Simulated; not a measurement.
CH3ClF3NW: results and run times by method

CH3ClF3NW (SMILES C[N]=[W]([F])([F])([F])[Cl]) has 10 atoms, and is taken here as neutral and with spin multiplicity 1. A run at the CCSD(T)/def2-SVP level (135 basis functions) finished in 47 s, on 4 threads of an Arm Neoverse V1. Every run below took under a minute.

Neighbour distances include: W–Cl 2.30 Å, W–F 1.87 Å, W–N 1.70 Å, C–N 1.41 Å. Single points, computed with an electronic-structure code. Settings: core potential. Hardware for each run: 4 threads of an Arm Neoverse V1.

Method      Basis                       Energy (hartree)  Correlation energy (hartree)  HOMO–LUMO gap (eV)  Dipole (D)  Wall time  Notes
LDA         def2-TZVPP (295 functions)  −917.65554        –                             3.39                –           2.3 s
BLYP-D4     def2-TZVPP (295 functions)  −921.89943        –                             3.44                –           3.9 s
B97M-V      def2-TZVPP (295 functions)  −921.70316        –                             3.93                –           20 s
r²SCAN-D4   def2-TZVPP (295 functions)  −921.78148        –                             3.83                3.63        10 s       also forces
HSE06-D4    def2-TZVPP (295 functions)  −921.35083        –                             4.84                –           7.0 s
PBE0-D4     def2-TZVPP (295 functions)  −921.37633        –                             5.62                –           6.5 s
r²SCANh-D4  def2-TZVPP (295 functions)  −921.72450        –                             4.64                –           12 s
PBE-QIDH    def2-TZVPP (295 functions)  −921.13800        –                             –                   –           13 s       10 frozen orbitals
MP2         def2-TZVPP (295 functions)  −920.49433        −1.83419                      –                   –           8.0 s      10 frozen orbitals
RPA@PBE     def2-TZVPP (295 functions)  −921.24101        −2.70564                      –                   –           14 s       10 frozen orbitals
CCSD(T)     def2-SVP (135 functions)    −919.39075        −1.41485                      –                   –           47 s       10 frozen orbitals

At the same numerical settings on the same kind of machine, PBE-QIDH/def2-TZVPP took about 5.6 times as long as LDA/def2-TZVPP, MP2/def2-TZVPP about 3.5 times and RPA@PBE/def2-TZVPP about 6.1 times. No ratio to LDA/def2-TZVPP is drawn for r²SCAN-D4/def2-TZVPP or CCSD(T)/def2-SVP, since the runs differ in settings.

The CCSD(T)/def2-SVP run was launched with:
    dft run in.yaml --threads 4 --pin off --events-out ev --progress --plain --max-ram 11315MiB

Each time is the wall time of a single run on a host shared with other jobs, which makes it rough. The program was a development build of December 2026, and later builds may differ in speed. Unless noted, its times include a search for a lower state from other starts. Results belong to these settings; their convergence is not shown here.
